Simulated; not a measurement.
# Ca2NBr: results and run times by method

The system is a crystal of composition Ca2NBr. A relaxation of cell and atoms at the r²SCAN level (4 atoms, 9×9×9 k mesh) finished in 36 s, on 1 thread of an Intel Xeon 6975P-C (Granite Rapids). Every run below took under a minute.

Starting cell: 4 atoms, space group R-3m, edges of 7.189 Å, angles of 29.9°, 20.45 Å³ per atom. Relaxations of cell and atoms, computed with an electronic-structure code. Settings: a 9×9×9 k mesh; no spin polarisation. Hardware for each run: 1 thread of an Intel Xeon 6975P-C (Granite Rapids).

| Method | Basis | Relaxed volume (Å³/atom) | Gap (eV) | Wall time |
| --- | --- | --- | --- | --- |
| PBE | PAW, 420 eV | 20.76 | 2.48 | 20 s |
| r²SCAN | PAW, 500 eV | 20.37 | 2.84 | 36 s |

No ratio is drawn from the two times, since the runs differ in settings.

The r²SCAN run was launched with `dft run input.yaml --threads 1 --pin off --max-ram 2560MiB --backend cpu --events-out ev --progress --plain --runs-dir out`.

Each time is the wall time of a single run on a shared host, where other jobs can slow it. The times of the program are those of a development build of December 2026. Gaps are read on the k mesh, which can miss the band edges. The results hold for the settings shown, and need not be converged.
